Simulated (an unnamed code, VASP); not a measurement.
# How long does HSE06 take for Ga16O23?

The system is a supercell of composition Ga16O23 with a charge of +2 per cell. A run at the HSE06 level (39 atoms, 1×1×1 shifted k mesh) needed 44 s in the unnamed code, on 8 threads of an AMD EPYC 7R43 (Zen 3), building on an earlier run.

Cell: 39 atoms, edges of 5.399, 10.798 and 10.798 Å, angles of 55.9°, 10.32 Å³ per atom. Single points with forces, computed with the unnamed code. Settings: a 1×1×1 shifted k mesh; no spin polarisation. Each one ran with 8 threads of an AMD EPYC 7R43 (Zen 3).

| Method | Basis | Gap (eV) | Largest force (eV/Å) | Wall time | Notes |
| --- | --- | --- | --- | --- | --- |
| LDA | PAW (an earlier set), 420 eV | 2.87 | 0.394 | 4.2 s |  |
| PBE | PAW (an earlier set), 550 eV | 2.95 | 0.006 | 5.5 s |  |
| r²SCAN | PAW (an earlier set), 500 eV | 3.42 | 0.312 | 6.8 s |  |
| HSE06 | PAW (an earlier set), 420 eV | 4.56 | 0.471 | 44 s | started from an earlier run; also populations and analysis of states |

No ratio to PBE is drawn for r²SCAN or HSE06, since the runs differ in settings. From LDA to HSE06 the gap goes from 2.87 to 4.56 eV. At one k point in this cell, the results of HSE06 may be off.

Cell: 39 atoms, edges of 5.399, 10.798 and 10.798 Å, angles of 55.9°, 10.32 Å³ per atom. Its atoms' positions may differ from those above. Single points with forces and stress, computed with VASP 6.6.1. Settings: a 1×1×1 k mesh; no spin polarisation.

| Method | Basis | Largest force (eV/Å) | Notes |
| --- | --- | --- | --- |
| PBE | PAW (Ga_d, O), 520 eV | 0.054 |  |
| r²SCANh | PAW (Ga_d, O), 580 eV | 0.341 | PRECFOCK = Fast |

The HSE06 run was launched with `dft run input.yaml --threads 8 --pin off --max-ram 18841MiB --backend cpu --events-out ev --progress --plain --runs-dir out`.

Each time is the wall time of a single run on a host shared with other jobs, which makes it rough. The times of the unnamed code are those of a development build of December 2026. Gaps lie between the cell's highest filled and lowest empty level on the k mesh. The 1×1×1 mesh is coarse, and a denser one would cost more. The results hold for the settings shown, and need not be converged.
